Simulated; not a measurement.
# What r²SCAN and CCSD(T) cost for C5H5FN2

C5H5FN2 (SMILES Cc1cncc(F)n1) has 13 atoms, and is taken here as neutral and with spin multiplicity 1. A run at the CCSD(T)/def2-SVP level (137 basis functions) needed 32 s, on 2 threads of an Intel Xeon Platinum 8488C (Sapphire Rapids).

Neighbour distances: C–F 1.32 Å, C–N 1.31 to 1.34 Å, C–C 1.40 to 1.50 Å, C–H 1.09 to 1.10 Å. Single points, run with an electronic-structure code. Each one ran with 2 threads of an Intel Xeon Platinum 8488C (Sapphire Rapids).

| Method | Basis | Energy (hartree) | Correlation energy (hartree) | Wall time | Notes |
| --- | --- | --- | --- | --- | --- |
| MP2 | def2-TZVPP (318 functions) | −402.16298 | −1.42965 | 13 s | 8 frozen orbitals |
| CCSD(T) | def2-SVP (137 functions) | −401.50575 | −1.23505 | 32 s | 8 frozen orbitals |

No cost ratio is given, since the runs differ in settings.

Another geometry was used too. Neighbour distances: C–F 1.34 Å, C–N 1.31 to 1.33 Å, C–C 1.39 to 1.49 Å, C–H 1.08 to 1.09 Å. Single point, run with an electronic-structure code. Settings: def2-SVP (137 functions); no search from other starts. r²SCAN-D4 took 1.8 s on 2 threads of an Intel Xeon Platinum 8488C (Sapphire Rapids). Result: energy −402.36812 hartree, HOMO–LUMO gap 4.07 eV.

The CCSD(T)/def2-SVP run was launched with `dft run input.yaml --threads 2 --pin off --max-ram 5220MiB --events-out events.jsonl --progress --plain --runs-dir runs`.

Each time is the wall time of a single run on a shared host, where other jobs can slow it. The program was a development build of December 2026, and later builds may differ in speed. Unless noted, its times include a search for a lower state from other starts. Results belong to these settings; their convergence is not shown here.
